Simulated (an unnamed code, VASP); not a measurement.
How long does HSE06 take for Ag32Cl33?

The system is a supercell of composition Ag32Cl33. A run at the HSE06 level (65 atoms, 1×1×1 shifted k mesh) took 1.9 min in the unnamed code, on one NVIDIA GB300 GPU and 8 threads of an Arm Neoverse V2.

Cell: 65 atoms, edges of 10.895 Å, angles of 90°, 19.90 Å³ per atom. Single point with forces, populations and analysis of states, computed with the unnamed code. Settings: plane waves to 420 eV with PAW; a 1×1×1 shifted k mesh; spin-polarised; symmetry off. HSE06 took 1.9 min on one NVIDIA GB300 GPU and 8 threads of an Arm Neoverse V2. Result: largest force 0.233 eV/Å.

At one k point in this cell, the results of HSE06 may be off.

The cell is the same as above. Single point with forces, stress and populations, computed with VASP 6.6.1. Settings: plane waves to 400 eV with PAW (Ag, Cl); a 1×1×1 shifted k mesh; spin-polarised; symmetry off; PBEsol with 4 MPI ranks on an AMD EPYC 7R43 (Zen 3). Result: pressure 1.1 GPa, largest force 0.081 eV/Å.

The HSE06 run was launched with:
    dft run in.yaml --threads 8 --pin off --max-ram 118750MiB --runs-dir r --events-out ev --progress --plain --backend cuda --devices 0,

Times are wall-clock times, each measured once on a host shared with other jobs, which makes it rough. Other jobs may have used the GPU too. The unnamed code was a development build of December 2026, and later builds may differ in speed. With spin, its times can include a search for a lower state. Results belong to these settings; their convergence is not shown here.
